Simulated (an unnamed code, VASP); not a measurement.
Sr2Cu3O4Br2: results and run times by method

The system is a crystal of composition Sr2Cu3O4Br2. A relaxation of cell and atoms at the r²SCAN level (11 atoms, 6×6×6 k mesh) finished in 1.7 min in the unnamed code, on 4 threads of an Intel Xeon Platinum 8488C (Sapphire Rapids).

Starting cell: 11 atoms, space group I4/mmm, edges of 7.702 Å, angles of 138.3°, 138.3° and 60.5°, 18.22 Å³ per atom. Relaxation of cell and atoms, run with the unnamed code. Settings: plane waves to 500 eV with PAW (an earlier set); a 6×6×6 k mesh; no spin polarisation. r²SCAN took 1.7 min on 4 threads of an Intel Xeon Platinum 8488C (Sapphire Rapids). Result: relaxed volume 18.43 Å³/atom, no gap.

The cell is the same as at the start above. Single point with forces and stress, computed with VASP 6.6.1. Settings: plane waves to 520 eV with PAW (Br, Cu, O, Sr_sv); a 7×7×7 k mesh; no spin polarisation; PBE. Result: no gap, pressure 2.7 GPa, largest force 0.252 eV/Å.

The r²SCAN run was launched with:
    dft run input.yaml --threads 4 --pin off --max-ram 10240MiB --backend cpu --events-out ev --progress --plain --runs-dir out

Times are wall-clock times, each measured once on a shared host, where other jobs can slow it. The times of the unnamed code are those of a development build of December 2026. Results belong to these settings; their convergence is not shown here.
